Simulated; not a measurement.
Timings for CH2BIZn: r²SCAN, CCSD(T) and more

CH2BIZn (SMILES C=[B][Zn][I]) has 6 atoms, and is taken here as neutral and with spin multiplicity 1. A run at the CCSD(T)/def2-SVP level (95 basis functions) finished in 24 s, on 1 thread of an Arm Neoverse V1. Every run below took under a minute.

Neighbour distances: Zn–I 2.47 Å, Zn–B 2.00 Å, B–C 1.40 Å, C–H 1.10 Å. Single points, run with an electronic-structure code. Settings: core potential. Hardware for each run: 1 thread of an Arm Neoverse V1.

Method   Basis                       Energy (hartree)  Correlation energy (hartree)  HOMO–LUMO gap (eV)  Dipole (D)  Wall time  Notes
PBE0     def2-TZVPD (202 functions)  −2140.95769       –                             4.30                1.24        16 s       also forces
MP2      def2-TZVPP (204 functions)  −2139.77466       −1.56939                      –                   –           11 s       11 frozen orbitals
CCSD(T)  def2-SVP (95 functions)     −2138.59693       −0.71508                      –                   –           24 s       11 frozen orbitals

No ratio to PBE0/def2-TZVPD is drawn for MP2/def2-TZVPP or CCSD(T)/def2-SVP, since the runs differ in settings.

Another geometry was used too. Neighbour distances: Zn–I 2.50 Å, Zn–B 1.96 Å, B–C 1.38 Å, C–H 1.08 Å. Single point, computed with an electronic-structure code. Settings: def2-SVP (95 functions); no search from other starts; core potential. r²SCAN-D4 took 3.6 s on 1 thread of an Arm Neoverse V1. Result: energy −2141.00000 hartree.

The CCSD(T)/def2-SVP run was launched with:
    dft run input.yaml --threads 1 --pin off --max-ram 2610MiB --events-out events.jsonl --progress --plain --runs-dir runs

Times are wall-clock times, each measured once on a shared host, where other jobs can slow it. The program was a development build of December 2026, and later builds may differ in speed. Unless noted, its times include a search for a lower state from other starts. The results hold for the settings shown, and need not be converged.
